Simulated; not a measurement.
# Timings for Nb32H: LDA, r²SCAN and more

The system is a supercell of composition Nb32H. A run at the r²SCAN level (33 atoms, 2×2×2 k mesh) finished in 3.4 s, on one NVIDIA H100 GPU and 2 threads of an AMD EPYC 7R13 (Zen 3).

Cell: 33 atoms, edges of 9.358 Å, angles of 60°, 17.56 Å³ per atom. Single points with forces, run with an electronic-structure code. Settings: a 2×2×2 k mesh; no spin polarisation. Each run used one NVIDIA H100 GPU and 2 threads of an AMD EPYC 7R13 (Zen 3).

| Method | Basis | Gap (eV) | Largest force (eV/Å) | Wall time |
| --- | --- | --- | --- | --- |
| LDA | PAW (an earlier set), 420 eV | none | 0.070 | 2.4 s |
| PBEsol | PAW (an earlier set), 420 eV | none | 0.019 | 2.1 s |
| r²SCAN | PAW (an earlier set), 500 eV | none | 0.045 | 3.4 s |

No ratio to LDA is drawn for r²SCAN, since the runs differ in settings.

Each time is the wall time of a single run on a shared host, where other jobs can slow it. Other jobs may have used the GPU too. The times of the program are those of a development build of December 2026. Results belong to these settings; their convergence is not shown here.
